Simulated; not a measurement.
# C4H6ClNSi at 4 levels of theory: results, times and hardware

C4H6ClNSi (SMILES [SiH3]n1cccc1Cl) has 13 atoms, and is taken here as neutral and with spin multiplicity 1. A run at the CCSD(T)/def2-SVP level (136 basis functions) took 38 s, on 2 threads of an Arm Neoverse V2. Every run below took under a minute.

Neighbour distances include: C–Cl 1.72 Å, Si–N 1.78 Å, C–N 1.37 to 1.38 Å, C–C 1.37 to 1.42 Å. Single points, run with an electronic-structure code. Each one ran with 2 threads of an Arm Neoverse V2.
- PBE0 (def2-SVPD, 199 functions; also forces): 11 s; energy −959.59030 hartree, HOMO–LUMO gap 6.38 eV, dipole 1.48 D
- MP2 (def2-TZVPP, 323 functions; 15 frozen orbitals): 17 s; energy −959.09653 hartree, correlation energy −1.15405 hartree
- CCSD(T) (def2-SVP, 136 functions; 15 frozen orbitals): 38 s; energy −958.46304 hartree, correlation energy −1.01352 hartree

No ratio to PBE0/def2-SVPD is drawn for MP2/def2-TZVPP or CCSD(T)/def2-SVP, since the runs differ in settings.

Another geometry was used too. Neighbour distances include: C–Cl 1.71 Å, Si–N 1.76 Å, C–N 1.36 to 1.37 Å, C–C 1.36 to 1.42 Å. Single point, computed with an electronic-structure code. Settings: def2-SVP (136 functions); no search from other starts. r²SCAN-D4 took 3.9 s on 2 threads of an Arm Neoverse V2. Result: energy −959.91233 hartree, HOMO–LUMO gap 5.11 eV.

The CCSD(T)/def2-SVP run was launched with `dft run input.yaml --threads 2 --pin off --max-ram 5220MiB --events-out events.jsonl --progress --plain --runs-dir runs`.

Times are wall-clock times, each measured once on a shared host, where other jobs can slow it. The times of the program are those of a development build of December 2026. Unless noted, its times include a search for a lower state from other starts. The results hold for the settings shown, and need not be converged.
